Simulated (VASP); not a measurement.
# What PBE and r²SCAN cost for Mg3Sn

The system is a crystal of composition Mg3Sn. A run at the r²SCAN level (4 atoms, 2×2×2 shifted k mesh) needed 53 s in VASP, with 1 MPI rank on an AMD EPYC 9R45 (Zen 5). Every run below took under five minutes.

Cell: 4 atoms, space group I4/mmm, edges of 5.496 Å, angles of 132.1°, 132.1° and 70.1°, 22.41 Å³ per atom. Single points with forces and stress, computed with VASP 6.6.1. Settings: plane waves to 520 eV with PAW (Mg, Sn_d); no spin polarisation.

| Method | k mesh | Gap (eV) | Pressure (GPa) | Wall time | Hardware | Notes |
| --- | --- | --- | --- | --- | --- | --- |
| PBE | 4×4×4 | none | 1.0 | 23 s | 1 MPI rank, AMD EPYC 9R45 (Zen 5) | also fields on a grid |
| PBEsol-D4 | 7×7×7 | none | −1.0 | 61 s | 1 MPI rank, AMD EPYC 7R13 (Zen 3) | also field gradients |
| r²SCAN | 2×2×2 shifted | none | −0.6 | 53 s | 1 MPI rank, AMD EPYC 9R45 (Zen 5) | symmetry off |

No ratio to PBE is drawn for r²SCAN, since the runs differ in settings. The time of r²SCAN includes a first step with PBE, which took 10 s.

Each step of the r²SCAN run was launched with `mpirun -np 1 vasp_std > vasp.out`.

Each time is the wall time of a single run on a host shared with other jobs, which makes it rough. The 2×2×2 and 4×4×4 meshes are coarse, and a denser one would cost more. Results belong to these settings; their convergence is not shown here.
